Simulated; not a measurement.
# What PBE and HSE06 cost for CdGa15As16H

The system is a supercell of composition CdGa15As16H with a charge of −1 per cell. A run at the HSE06 level (33 atoms, 1×1×1 shifted k mesh) took 7.6 min, on 8 threads of an Arm Neoverse V1, building on an earlier run. Every run below took under ten minutes.

Cell: 33 atoms, edges of 9.812 Å, angles of 109.5°, 22.04 Å³ per atom. Single points with forces, run with an electronic-structure code. Settings: a 1×1×1 shifted k mesh; spin-polarised; total moment held. Each one ran with 8 threads of an Arm Neoverse V1.

| Method | Basis | Gap (eV) | Largest force (eV/Å) | Net moment (μB) | Wall time | Notes |
| --- | --- | --- | --- | --- | --- | --- |
| PBE | PAW (an earlier set), 550 eV | 0.22 | 0.032 | 1.00 | 29 s |  |
| r²SCAN | PAW (an earlier set), 500 eV | 0.42 | 0.129 | 1.00 | 35 s |  |
| HSE06 | PAW (an earlier set), 420 eV | – | 0.086 | – | 7.6 min | started from an earlier run; also populations, field gradients and analysis of states |

No ratio to PBE is drawn for r²SCAN or HSE06, since the runs differ in settings. At one k point in this cell, the results of HSE06 may be off.

The HSE06 run was launched with `dft run input.yaml --threads 8 --pin off --max-ram 19783MiB --backend cpu --events-out ev --progress --plain --runs-dir out`.

Each time is the wall time of a single run on a host shared with other jobs, which makes it rough. The times of the program are those of a development build of December 2026. With spin, its times can include a search for a lower state. Gaps lie between the cell's highest filled and lowest empty level on the k mesh. The 1×1×1 mesh is coarse, and a denser one would cost more. Results belong to these settings; their convergence is not shown here.
